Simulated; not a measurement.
# Timings for GaSiH2OClF2: HF and r²SCAN

GaSiH2OClF2 has 8 atoms, and is taken here as neutral and with spin multiplicity 1. A run at the r²SCAN-D4/def2-SVP level (120 basis functions) needed 3.3 s, on 2 threads of an Arm Neoverse V2. Every run below took under ten seconds.

Neighbour distances include: Ga–Cl 2.06 Å, Ga–Si 2.79 Å, Ga–O 1.86 Å, Si–F 1.59 to 1.66 Å. Single points, run with an electronic-structure code. Each run used 2 threads of an Arm Neoverse V2.

| Method | Basis | Energy (hartree) | HOMO–LUMO gap (eV) | Wall time | Notes |
| --- | --- | --- | --- | --- | --- |
| r²SCAN-D4 | def2-SVP (120 functions) | −2950.03269 | 6.83 | 3.3 s | no search from other starts |
| HF | STO-3G (53 functions) | −2912.31873 | – | 0.40 s |  |

No ratio is drawn from the two times, since the runs differ in settings.

The r²SCAN-D4/def2-SVP run was launched with `dft run input.yaml --threads 2 --pin off --max-ram 4350MiB --events-out events.jsonl --progress --plain --runs-dir runs`.

Each time is the wall time of a single run on a host shared with other jobs, which makes it rough. The program was a development build of December 2026, and later builds may differ in speed. Unless noted, its times include a search for a lower state from other starts. The results hold for the settings shown, and need not be converged.
